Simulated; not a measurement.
# Timings for SiNH5O2: HF and r²SCAN

SiNH5O2 (SMILES O.[H]N=[SiH]O) has 9 atoms, and is taken here as neutral and with spin multiplicity 1. A run at the r²SCAN-D4/def2-SVP level (85 basis functions) took 1.3 s, on 2 threads of an Arm Neoverse V2. Every run below took under ten seconds.

Neighbour distances include: Si–O 1.62 Å, Si–N 1.62 Å, Si–H 1.46 Å, O–H 0.95 to 0.96 Å. No bond of normal length joins SiNH3O and H2O, which come within 2.53 Å. Single points, run with an electronic-structure code. Each run used 2 threads of an Arm Neoverse V2.
- r²SCAN-D4 (def2-SVP, 85 functions; no search from other starts): 1.3 s; energy −497.32338 hartree
- HF (STO-3G, 29 functions): 0.10 s; energy −489.80479 hartree

No ratio is drawn from the two times, since the runs differ in settings.

The r²SCAN-D4/def2-SVP run was launched with `dft run input.yaml --threads 2 --pin off --max-ram 4350MiB --events-out events.jsonl --progress --plain --runs-dir runs`.

Each time is the wall time of a single run on a host shared with other jobs, which makes it rough. The times of the program are those of a development build of December 2026. Unless noted, its times include a search for a lower state from other starts. Results belong to these settings; their convergence is not shown here.
